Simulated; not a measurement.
# How long does r²SCAN take for SnGeH2O?

SnGeH2O (SMILES [OH][Sn+]=[GeH]) has 5 atoms, and is taken here with a charge of +1 and with spin multiplicity 2. A run at the r²SCAN-D4/def2-SVP level (82 basis functions) took 4.8 s, on 1 thread of an Intel Xeon at 2.7 GHz. Every run below took under a minute.

Neighbour distances: Sn–Ge 2.98 Å, Sn–O 1.93 Å, Ge–H 1.67 Å, O–H 0.96 Å. Single points, computed with an electronic-structure code. Settings: unrestricted. Hardware for each run: 1 thread of an Intel Xeon at 2.7 GHz.

| Method | Basis | Energy (hartree) | Wall time | Notes |
| --- | --- | --- | --- | --- |
| r²SCAN-D4 | def2-SVP (82 functions) | −2367.14323 | 4.8 s | no search from other starts; core potential |
| HF | STO-3G (52 functions) | −8089.80307 | 11 s |  |

No cost ratio is given, since the runs differ in settings.

The r²SCAN-D4/def2-SVP run was launched with `dft run input.yaml --threads 1 --pin off --max-ram 2610MiB --events-out events.jsonl --progress --plain --runs-dir runs`.

Each time is the wall time of a single run on a shared host, where other jobs can slow it. The times of the program are those of a development build of December 2026. Unless noted, its times include a search for a lower state from other starts. Results belong to these settings; their convergence is not shown here.
